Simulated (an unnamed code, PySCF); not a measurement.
# C4H4Cl2O2 at 3 levels of theory: results, times and hardware

C4H4Cl2O2 (SMILES COC=C(Cl)C(=O)Cl) has 12 atoms, and is taken here as neutral and with spin multiplicity 1. An NMR calculation at the PBE0/pcSseg-1 level (170 basis functions) took 56 s in PySCF, on 1 thread of an Intel Xeon at 2.5 GHz.

Neighbour distances: C–Cl 1.73 to 1.77 Å, C–O 1.19 to 1.42 Å, C–C 1.35 to 1.45 Å, C–H 1.09 Å. NMR calculations, run with PySCF 2.14.0 (with in-house routines). Settings: density fitting.

| Method | Basis | Mean C shielding (ppm) | Mean H shielding (ppm) | HOMO–LUMO gap (eV) | Wall time | Hardware | Notes |
| --- | --- | --- | --- | --- | --- | --- | --- |
| B97-D | 6-31++G** (176 functions) | 75.5 | 27.13 | 3.26 | 34 s | 1 thread, Arm Neoverse V2 |  |
| PBE0 | pcSseg-1 (170 functions) | 57.6 | 26.92 | 5.25 | 56 s | 1 thread, Intel Xeon at 2.5 GHz | also field gradients |

No ratio is drawn from the two times, since the runs differ in hardware and settings.

Another geometry was used too. Neighbour distances: C–Cl 1.74 to 1.76 Å, C–O 1.20 to 1.42 Å, C–C 1.36 to 1.45 Å, C–H 1.09 Å. Single point, run with the unnamed code. Settings: def2-SVP (140 functions); no search from other starts. r²SCAN-D4 result: energy −1224.90654 hartree.

The r²SCAN-D4/def2-SVP run was launched with `dft run input.yaml --threads 4 --pin off --max-ram 7830MiB --events-out events.jsonl --progress --plain --runs-dir runs`.

Each time is the wall time of a single run on a shared host, where other jobs can slow it. Results belong to these settings; their convergence is not shown here.
